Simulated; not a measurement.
# The cost of calculations on KNa2

KNa2 has 3 atoms, and is taken here with a charge of +1 and with spin multiplicity 1. A run at the CCSD(T)/def2-TZVPP level (97 basis functions) took 1.6 s, on 4 threads of an Arm Neoverse V1, building on an earlier run.

Neighbour distances: K–Na 4.00 Å, Na–Na 3.28 Å. Single points, computed with an electronic-structure code. Settings: started from an earlier run. Each one ran with 4 threads of an Arm Neoverse V1.

| Method | Basis | Energy (hartree) | Correlation energy (hartree) | HOMO–LUMO gap (eV) | Wall time | Notes |
| --- | --- | --- | --- | --- | --- | --- |
| PBE | def2-TZVP (97 functions) | −923.91210 | – | 1.70 | 0.85 s | no search from other starts |
| r²SCAN | def2-TZVP (97 functions) | −924.25762 | – | 1.88 | 1.7 s | no search from other starts |
| HF | def2-TZVP (97 functions) | −922.73760 | – | 5.29 | 0.35 s | no search from other starts |
| HSE06 | def2-TZVP (97 functions) | −923.97091 | – | 2.03 | 1.1 s | no search from other starts |
| PBE0 | def2-TZVP (97 functions) | −923.98904 | – | 2.71 | 1.5 s | also forces |
| r²SCANh | def2-TZVP (97 functions) | −924.25303 | – | 2.25 | 1.6 s | no search from other starts |
| B2PLYP | def2-TZVP (97 functions) | −924.07343 | – | – | 1.5 s | 7 frozen orbitals; no search from other starts |
| MP2 | def2-TZVP (97 functions) | −923.23962 | −0.50198 | – | 0.50 s | 7 frozen orbitals; no search from other starts |
| RPA@PBE | def2-TZVP (97 functions) | −923.49907 | −0.77339 | – | 1.4 s | 7 frozen orbitals; no search from other starts |
| CCSD(T) | def2-TZVPP (97 functions) | −923.27503 | −0.53739 | – | 1.6 s | 7 frozen orbitals; no search from other starts |

No ratio to PBE/def2-TZVP is drawn for the higher levels, because of different settings or a start from an earlier run.

The CCSD(T)/def2-TZVPP run was launched with `dft run in.yaml --threads 4 --pin off --events-out ev --progress --plain --max-ram 3916MiB`.

Each time is the wall time of a single run on a shared host, where other jobs can slow it. The program was a development build of December 2026, and later builds may differ in speed. Unless noted, its times include a search for a lower state from other starts. Results belong to these settings; their convergence is not shown here.
